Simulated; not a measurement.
# Timings for C2H9BOSi: PBE and B97

C2H9BOSi has 14 atoms, and is taken here with a charge of −1 and with spin multiplicity 2. A run at the B97/def2-SVP level (119 basis functions) finished in 4.2 s, on 4 threads of an AMD EPYC 9B14. Every run below took under ten seconds.

Neighbour distances include: Si–C 1.88 to 1.90 Å, B–Si 2.01 Å, C–O 1.43 Å, Si–H 1.50 Å. Single point with forces, run with an electronic-structure code. Settings: def2-SVP (119 functions); unrestricted. B97 took 4.2 s on 4 threads of an AMD EPYC 9B14. Result: energy −470.83492 hartree.

Another geometry was used too. Neighbour distances include: Si–C 1.84 to 1.92 Å, B–Si 2.02 Å, C–O 1.46 Å, Si–H 1.53 Å. The geometry need not be a minimum. Single point, computed with an electronic-structure code. Settings: STO-3G (38 functions); unrestricted. PBE took 0.50 s on 4 threads of an AMD EPYC 9B14. Result: energy −464.91108 hartree.

The B97/def2-SVP run was launched with `dft run in.yaml --threads 4 --pin off --events-out ev --progress --plain --max-ram 10444MiB`.

Times are wall-clock times, each measured once on a host shared with other jobs, which makes it rough. The program was a development build of December 2026, and later builds may differ in speed. Unless noted, its times include a search for a lower state from other starts. The results hold for the settings shown, and need not be converged.
